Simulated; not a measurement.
# GaGeSiHCl: results and run times by method

GaGeSiHCl (SMILES [Cl][Ge+]=[SiH][Ga]) has 5 atoms, and is taken here with a charge of +1 and with spin multiplicity 3, which need not be its ground state. A run at the r²SCAN-D4/def2-SVP level (105 basis functions) finished in 4.2 s, on 1 thread of an Intel Xeon 6975P-C (Granite Rapids). Every run below took under a minute.

Neighbour distances: Ge–Cl 2.10 Å, Ge–Si 2.57 Å, Ga–Si 2.84 Å, Si–H 1.50 Å. Single points, run with an electronic-structure code. Settings: unrestricted. Each run used 1 thread of an Intel Xeon 6975P-C (Granite Rapids).

| Method | Basis | Energy (hartree) | Wall time | Notes |
| --- | --- | --- | --- | --- |
| r²SCAN-D4 | def2-SVP (105 functions) | −4751.06260 | 4.2 s | no search from other starts |
| HF | STO-3G (55 functions) | −4693.29510 | 37 s |  |

No ratio is drawn from the two times, since the runs differ in settings. ⟨S²⟩ of the unrestricted determinant reaches 2.45, against 2.00 for a pure spin state.

The r²SCAN-D4/def2-SVP run was launched with `dft run input.yaml --threads 1 --pin off --max-ram 2610MiB --events-out events.jsonl --progress --plain --runs-dir runs`.

Times are wall-clock times, each measured once on a shared host, where other jobs can slow it. The times of the program are those of a development build of December 2026. Unless noted, its times include a search for a lower state from other starts. The results hold for the settings shown, and need not be converged.
